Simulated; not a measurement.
# How long does HSE06 take for Sr16Ti16O48F?

The system is a supercell of composition Sr16Ti16O48F with a charge of −1 per cell. A run at the HSE06 level (81 atoms, 1×1×1 k mesh) finished in 3.5 min, on 8 threads of an Intel Xeon at 2.5 GHz (Skylake/Cascade Lake). Every run below took under five minutes.

Cell: 81 atoms, edges of 11.134 Å, angles of 60°, 12.05 Å³ per atom. Single points with forces, run with an electronic-structure code. Settings: no spin polarisation. Each one ran with 8 threads of an Intel Xeon at 2.5 GHz (Skylake/Cascade Lake).
- PBE (plane waves to 420 eV with PAW (an earlier set); 1×1×1 shifted mesh): 41 s; gap 2.44 eV, largest force 0.171 eV/Å
- r²SCAN (plane waves to 500 eV with PAW (an earlier set); 1×1×1 mesh): 41 s; gap 2.66 eV, largest force 0.217 eV/Å
- HSE06 (plane waves to 420 eV with PAW (an earlier set); 1×1×1 mesh): 3.5 min; gap 3.81 eV, largest force 0.532 eV/Å

No ratio to PBE is drawn for r²SCAN or HSE06, since the runs differ in settings.

The HSE06 run was launched with `dft run input.yaml --threads 8 --pin off --max-ram 19783MiB --backend cpu --events-out ev --progress --plain --runs-dir out`.

Each time is the wall time of a single run on a shared host, where other jobs can slow it. The program was a development build of December 2026, and later builds may differ in speed. Gaps lie between the cell's highest filled and lowest empty level on the k mesh. The results hold for the settings shown, and need not be converged.
